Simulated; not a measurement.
# C2H6BLi at 3 levels of theory: results, times and hardware

C2H6BLi has 10 atoms, and is taken here as neutral and with spin multiplicity 1. A run at the CCSD(T)/def2-TZVP level (143 basis functions) took 44 s, on 1 thread of an Intel Xeon at 2.5 GHz (Skylake/Cascade Lake). Every run below took under a minute.

Neighbour distances include: C–C 1.51 Å, B–C 1.56 to 1.69 Å, Li–C 2.22 Å, Li–B 2.01 Å. Single points, computed with an electronic-structure code. Hardware for each run: 1 thread of an Intel Xeon at 2.5 GHz (Skylake/Cascade Lake).

| Method | Basis | Energy (hartree) | Wall time | Notes |
| --- | --- | --- | --- | --- |
| r²SCAN-D4 | def2-SVP (81 functions) | −112.02618 | 3.9 s | no search from other starts |
| HF | STO-3G (26 functions) | −109.96208 | 0.39 s |  |

No ratio is drawn from the two times, since the runs differ in settings.

Another geometry was used too. Neighbour distances include: C–C 1.56 Å, B–C 1.56 to 1.67 Å, Li–C 2.20 Å, Li–B 1.94 Å. Single point, computed with an electronic-structure code. Settings: def2-TZVP (143 functions). CCSD(T) (3 frozen orbitals) took 44 s on 1 thread of an Intel Xeon at 2.5 GHz (Skylake/Cascade Lake). Result: energy −111.93945 hartree, correlation energy −0.56735 hartree.

The CCSD(T)/def2-TZVP run was launched with `dft run input.yaml --threads 1 --pin off --max-ram 2610MiB --events-out events.jsonl --progress --plain --runs-dir runs`.

Times are wall-clock times, each measured once on a host shared with other jobs, which makes it rough. The program was a development build of December 2026, and later builds may differ in speed. Unless noted, its times include a search for a lower state from other starts. Results belong to these settings; their convergence is not shown here.
